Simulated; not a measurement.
How long does PBE0 take for Ta2O6?

Ta2O6 has 8 atoms, and is taken here with a charge of +1 and with spin multiplicity 2. A run at the PBE0-D4/def2-TZVP level (266 basis functions) needed 29 s, on 4 threads of an Arm Neoverse V2. Every run below took under a minute.

Neighbour distances: Ta–Ta 2.69 Å, Ta–O 1.75 to 2.81 Å, O–O 1.47 Å. Single points, computed with an electronic-structure code. Settings: def2-TZVP (266 functions); unrestricted; no search from other starts; core potential. Each one ran with 4 threads of an Arm Neoverse V2.

Method     Energy (hartree)  Wall time  Notes
PBE-D4     −565.12045        11 s       started from an earlier run
r²SCAN-D4  −565.32851        43 s       started from an earlier run
PBE0-D4    −564.93993        29 s

No ratio to PBE-D4 is drawn for r²SCAN-D4 or PBE0-D4, because of different settings or a start from an earlier run.

The PBE0-D4 run was launched with:
    dft run in.yaml --threads 4 --pin off --events-out ev --progress --plain --max-ram 4787MiB

Times are wall-clock times, each measured once on a host shared with other jobs, which makes it rough. The program was a development build of December 2026, and later builds may differ in speed. The results hold for the settings shown, and need not be converged.
